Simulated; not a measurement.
The cost of calculations on C3H4FN3

C3H4FN3 (SMILES Cc1n[nH]c(F)n1) has 11 atoms, and is taken here as neutral and with spin multiplicity 1. A run at the CCSD(T)/def2-SVP level (118 basis functions) finished in 19 s, on 2 threads of an Arm Neoverse V2. Every run below took under a minute.

Neighbour distances include: C–F 1.31 Å, N–N 1.36 Å, C–N 1.30 to 1.38 Å, C–C 1.49 Å. Single points, computed with an electronic-structure code. Hardware for each run: 2 threads of an Arm Neoverse V2.

Method   Basis                       Energy (hartree)  Correlation energy (hartree)  Wall time  Notes
MP2      def2-TZVPP (273 functions)  −380.17281        −1.32243                      6.9 s      7 frozen orbitals
CCSD(T)  def2-SVP (118 functions)    −379.53646        −1.13058                      19 s       7 frozen orbitals

No cost ratio is given, since the runs differ in settings.

Another geometry was used too. Neighbour distances include: C–F 1.32 Å, N–N 1.35 Å, C–N 1.30 to 1.36 Å, C–C 1.48 Å. Single point, run with an electronic-structure code. Settings: def2-SVP (118 functions); no search from other starts. r²SCAN-D4 took 1.7 s on 2 threads of an Arm Neoverse V2. Result: energy −380.33064 hartree.

The CCSD(T)/def2-SVP run was launched with:
    dft run input.yaml --threads 2 --pin off --max-ram 5220MiB --events-out events.jsonl --progress --plain --runs-dir runs

Times are wall-clock times, each measured once on a host shared with other jobs, which makes it rough. The times of the program are those of a development build of December 2026. Unless noted, its times include a search for a lower state from other starts. The results hold for the settings shown, and need not be converged.
